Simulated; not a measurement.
# How long does r²SCAN take for CHInN?

CHInN has 4 atoms, and is taken here as neutral and with spin multiplicity 2. A run at the r²SCAN-D4/def2-SVP level (59 basis functions) finished in 2.4 s, on 1 thread of an Arm Neoverse V1. Every run below took under ten seconds.

Neighbour distances: In–N 2.27 Å, C–N 1.16 Å. No bond of normal length joins CInN and H, which come within 2.21 Å. Single points, run with an electronic-structure code. Settings: unrestricted. Hardware for each run: 1 thread of an Arm Neoverse V1.

| Method | Basis | Energy (hartree) | Wall time | Notes |
| --- | --- | --- | --- | --- |
| r²SCAN-D4 | def2-SVP (59 functions) | −283.42696 | 2.4 s | no search from other starts; core potential |
| HF | STO-3G (38 functions) | −5774.43910 | 1.6 s |  |

No ratio is drawn from the two times, since the runs differ in settings.

The r²SCAN-D4/def2-SVP run was launched with `dft run input.yaml --threads 1 --pin off --max-ram 2610MiB --events-out events.jsonl --progress --plain --runs-dir runs`.

Times are wall-clock times, each measured once on a shared host, where other jobs can slow it. The program was a development build of December 2026, and later builds may differ in speed. Unless noted, its times include a search for a lower state from other starts. The results hold for the settings shown, and need not be converged.
